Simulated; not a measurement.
# Timings for KLiS: PBE, HSE06 and more

The system is a crystal of composition KLiS. A run at the HSE06 level (6 atoms, 4×4×2 k mesh) took 26 s, on 4 threads of an Arm Neoverse V2. Every run below took under a minute.

Cell: 6 atoms, space group P4/nmm, edges of 4.307, 4.307 and 6.959 Å, angles of 90°, 21.52 Å³ per atom. Single points with forces, stress and bands on a path, run with an electronic-structure code. Settings: no spin polarisation. Hardware for each run: 4 threads of an Arm Neoverse V2.
- PBE (plane waves to 420 eV with PAW; 6×6×4 mesh): 2.9 s; gap 3.16 eV, pressure 0.6 GPa, largest force 0.008 eV/Å
- r²SCAN (plane waves to 500 eV with PAW; 6×6×4 mesh; also fields on a grid): 4.2 s; gap 3.74 eV, pressure 0.0 GPa, largest force 0.000 eV/Å
- HSE06 (plane waves to 420 eV with PAW; 4×4×2 mesh; also fields on a grid): 26 s; gap 4.17 eV, pressure 0.0 GPa, largest force 0.029 eV/Å
- PBE0 (plane waves to 420 eV with PAW; 4×4×2 mesh; also fields on a grid): 26 s; gap 4.86 eV, pressure 0.0 GPa, largest force 0.026 eV/Å

No ratio to PBE is drawn for r²SCAN, HSE06 or PBE0, since the runs differ in settings.

Starting cell: 6 atoms, space group P4/nmm, edges of 4.331, 4.331 and 7.019 Å, angles of 90°, 21.95 Å³ per atom. Relaxations of cell and atoms, computed with an electronic-structure code. Settings: a 6×6×4 k mesh; no spin polarisation. Each run used 4 threads of an Arm Neoverse V2.
- PBEsol (plane waves to 420 eV with PAW): 5.7 s; relaxed volume 20.98 Å³/atom, gap 3.14 eV
- r²SCAN (plane waves to 500 eV with PAW): 13 s; relaxed volume 21.52 Å³/atom, gap 3.74 eV

No ratio is drawn from the two times, since the runs differ in settings.

The HSE06 run was launched with `dft run input.yaml --threads 4 --pin off --max-ram 5529MiB --backend cpu --events-out ev --progress --plain --runs-dir out`.

Each time is the wall time of a single run on a host shared with other jobs, which makes it rough. The times of the program are those of a development build of December 2026. Gaps are read on the k mesh, which can miss the band edges. Results belong to these settings; their convergence is not shown here.
